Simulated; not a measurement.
# What PBE and CCSD(T) cost for C3H6BCl3O

C3H6BCl3O has 14 atoms, and is taken here with a charge of +1 and with spin multiplicity 2. A run at the CCSD(T)/def2-SVP level (154 basis functions) needed 11 s, on one NVIDIA H100 GPU and 2 threads of an AMD EPYC 7R13 (Zen 3), building on an earlier run. Every run below took under a minute.

Neighbour distances include: B–Cl 1.81 to 1.85 Å, C–O 1.25 Å, B–O 1.59 Å, C–C 1.48 to 1.49 Å. Single points, run with an electronic-structure code. Settings: unrestricted; no search from other starts. Each one ran with one NVIDIA H100 GPU and 2 threads of an AMD EPYC 7R13 (Zen 3).
- PBE-D4 (def2-TZVP, 302 functions; started from an earlier run): 10 s; energy −1597.69631 hartree
- PBE0-D4 (def2-TZVP, 302 functions): 15 s; energy −1597.80773 hartree
- r²SCAN0-D4 (def2-TZVP, 302 functions; started from an earlier run): 15 s; energy −1598.25884 hartree
- CCSD(T) (def2-SVP, 154 functions; 20 frozen orbitals; started from an earlier run): 11 s; energy −1595.52012 hartree, correlation energy −1.18283 hartree

No ratio to PBE-D4/def2-TZVP is drawn for PBE0-D4/def2-TZVP, r²SCAN0-D4/def2-TZVP or CCSD(T)/def2-SVP, because of different settings or a start from an earlier run. The T1 diagnostic reaches 0.045, so coupled cluster is less dependable here than usual.

The CCSD(T)/def2-SVP run was launched with `dft run in.yaml --threads 2 --pin off --events-out ev --progress --plain --max-ram 32768MiB --backend cuda --devices 0, --max-vram 18GiB`.

Times are wall-clock times, each measured once on a host shared with other jobs, which makes it rough. Other jobs may have used the GPU too. The times of the program are those of a development build of December 2026. Results belong to these settings; their convergence is not shown here.
